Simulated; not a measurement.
# The cost of calculations on CH2BrNSi

CH2BrNSi (SMILES BrC1=N[SiH2]1) has 6 atoms, and is taken here as neutral and with spin multiplicity 1. A run at the CCSD(T)/def2-TZVPP level (180 basis functions) finished in 76 s, on 2 threads of an Arm Neoverse V1.

Neighbour distances include: C–Br 1.88 Å, Si–N 1.80 Å, Si–C 1.78 Å, C–N 1.26 Å. Single points, run with an electronic-structure code. Each one ran with 2 threads of an Arm Neoverse V1.

| Method | Basis | Energy (hartree) | Correlation energy (hartree) | HOMO–LUMO gap (eV) | Dipole (D) | Wall time | Notes |
| --- | --- | --- | --- | --- | --- | --- | --- |
| LDA | def2-TZVPP (180 functions) | −2952.18639 | – | 3.74 | – | 1.4 s |  |
| BLYP-D4 | def2-TZVPP (180 functions) | −2957.71226 | – | 3.75 | – | 2.3 s |  |
| B97M-V | def2-TZVPP (180 functions) | −2957.15520 | – | 4.23 | – | 9.5 s |  |
| r²SCAN-D4 | def2-TZVPP (180 functions) | −2957.60695 | – | 4.18 | 2.37 | 6.0 s | also forces |
| BHLYP-D4 | def2-TZVPP (180 functions) | −2957.63529 | – | 7.69 | – | 3.8 s |  |
| HSE06-D4 | def2-TZVPP (180 functions) | −2957.16569 | – | 4.99 | – | 4.0 s |  |
| PBE0-D4 | def2-TZVPP (180 functions) | −2957.17249 | – | 5.75 | – | 3.4 s |  |
| PBE-QIDH | def2-TZVPP (180 functions) | −2956.75459 | – | – | – | 6.5 s | 16 frozen orbitals |
| MP2 | def2-QZVPP (333 functions) | −2955.96806 | −1.09083 | – | – | 19 s | 16 frozen orbitals |
| RPA@PBE | def2-TZVPP (180 functions) | −2955.92453 | −1.16533 | – | – | 5.0 s | 16 frozen orbitals |
| CCSD(T) | def2-TZVPP (180 functions) | −2955.60979 | −0.79522 | – | – | 76 s | 16 frozen orbitals |

With matching settings and hardware, PBE-QIDH/def2-TZVPP took about 4.7 times as long as LDA/def2-TZVPP, RPA@PBE/def2-TZVPP about 3.6 times and CCSD(T)/def2-TZVPP about 54 times. No ratio to LDA/def2-TZVPP is drawn for r²SCAN-D4/def2-TZVPP or MP2/def2-QZVPP, since the runs differ in settings.

The CCSD(T)/def2-TZVPP run was launched with `dft run in.yaml --threads 2 --pin off --events-out ev --progress --plain --max-ram 4352MiB`.

Times are wall-clock times, each measured once on a host shared with other jobs, which makes it rough. The times of the program are those of a development build of December 2026. Unless noted, its times include a search for a lower state from other starts. Results belong to these settings; their convergence is not shown here.
